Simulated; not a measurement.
# How long does r²SCAN take for WRe2?

The system is a crystal of composition WRe2. A relaxation of cell and atoms at the r²SCAN level (12 atoms, 6×6×2 k mesh) took 3.8 min, on 1 thread of an Arm Neoverse V2. Every run below took under ten minutes.

Starting cell: 12 atoms, space group P6_3/mmc, edges of 5.135, 5.135 and 8.381 Å, angles of 90°, 90° and 120°, 15.95 Å³ per atom. Relaxations of cell and atoms, computed with an electronic-structure code. Settings: no spin polarisation.
- PBE (plane waves to 420 eV with PAW; 12×12×6 mesh): 9.1 min on 1 thread of an Arm Neoverse V1; relaxed volume 15.87 Å³/atom, no gap
- r²SCAN (plane waves to 500 eV with PAW; 6×6×2 mesh): 3.8 min on 1 thread of an Arm Neoverse V2; relaxed volume 15.61 Å³/atom, no gap

No ratio is drawn from the two times, since the runs differ in hardware and settings.

The r²SCAN run was launched with `dft run input.yaml --threads 1 --pin off --max-ram 3072MiB --backend cpu --events-out ev --progress --plain --runs-dir out`.

Times are wall-clock times, each measured once on a shared host, where other jobs can slow it. The times of the program are those of a development build of December 2026. Results belong to these settings; their convergence is not shown here.
